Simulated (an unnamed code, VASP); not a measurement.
# What HSE06 cost for ScPd

The system is a crystal of composition ScPd. A run at the HSE06 level (2 atoms, 5×5×5 k mesh) finished in 14 s in the unnamed code, on 2 threads of an Arm Neoverse V2.

Cell: 2 atoms, space group Pm-3m, edges of 3.283 Å, angles of 90°, 17.69 Å³ per atom. Single points with forces and stress, run with the unnamed code. Settings: no spin polarisation.

| Method | Basis | k mesh | Gap (eV) | Pressure (GPa) | Wall time | Hardware | Notes |
| --- | --- | --- | --- | --- | --- | --- | --- |
| LDA | all-electron LAPW | 12×12×12 | none | −5.8 | 45 s | 1 thread, Intel Xeon Platinum 8488C (Sapphire Rapids) | also bands on a path |
| PBEsol | all-electron LAPW | 12×12×12 | none | −1.7 | 45 s | 1 thread, Intel Xeon Platinum 8488C (Sapphire Rapids) | also bands on a path |
| r²SCAN | PAW, 500 eV | 12×12×12 | none | 1.4 | 7.5 s | 1 thread, Arm Neoverse V1 | also populations |
| HSE06 | PAW, 420 eV | 5×5×5 | none | 3.4 | 14 s | 2 threads, Arm Neoverse V2 | also DOS and fields on a grid |
| PBE0 | PAW, 420 eV | 5×5×5 | none | 3.4 | 15 s | 2 threads, Arm Neoverse V2 | also DOS and fields on a grid |

No ratio to LDA is drawn for r²SCAN, HSE06 or PBE0, since the runs differ in hardware and settings.

The starting cell is the same as above. Relaxations of cell and atoms, run with VASP 6.6.1. Settings: plane waves to 600 eV with PAW (Pd, Sc_sv); no spin polarisation.

| Method | k mesh | Relaxed volume (Å³/atom) | Gap (eV) | Hardware |
| --- | --- | --- | --- | --- |
| PBE | 12×12×12 | 18.25 | none | 1 MPI rank, Intel Xeon 6975P-C (Granite Rapids) |
| r²SCAN | 8×8×8 | 17.98 | none | 1 MPI rank, Intel Xeon Platinum 8259CL (Cascade Lake) |

The HSE06 run was launched with `dft run input.yaml --threads 2 --pin off --max-ram 5632MiB --backend cpu --events-out ev --progress --plain --runs-dir out`.

Times are wall-clock times, each measured once on a shared host, where other jobs can slow it. The unnamed code was a development build of December 2026, and later builds may differ in speed. Results belong to these settings; their convergence is not shown here.
